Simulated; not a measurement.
# CBF at 2 levels of theory: results, times and hardware

CBF (SMILES B#CF) has 3 atoms, and is taken here as neutral and with spin multiplicity 3, which need not be its ground state. A run at the CCSD(T)/def2-TZVPP level (93 basis functions) finished in 16 s, on 1 thread of an Arm Neoverse N1. Every run below took under a minute.

Neighbour distances: C–F 1.29 Å, B–C 1.35 Å. Single point, run with an electronic-structure code. Settings: def2-TZVPP (93 functions); unrestricted. CCSD(T) (3 frozen orbitals) took 16 s on 1 thread of an Arm Neoverse N1. Result: energy −162.32375 hartree, correlation energy −0.46765 hartree.

Another geometry was used too. Neighbour distances: C–F 1.31 Å, B–C 1.31 Å. Single point, run with an electronic-structure code. Settings: def2-SVP (42 functions); unrestricted; no search from other starts. r²SCAN-D4 took 3.3 s on 1 thread of an AMD EPYC (Zen 3). Result: energy −162.35307 hartree.

The CCSD(T)/def2-TZVPP run was launched with `dft run input.yaml --threads 1 --pin off --max-ram 2610MiB --events-out events.jsonl --progress --plain --runs-dir runs`.

Each time is the wall time of a single run on a host shared with other jobs, which makes it rough. The times of the program are those of a development build of December 2026. Unless noted, its times include a search for a lower state from other starts. The results hold for the settings shown, and need not be converged.
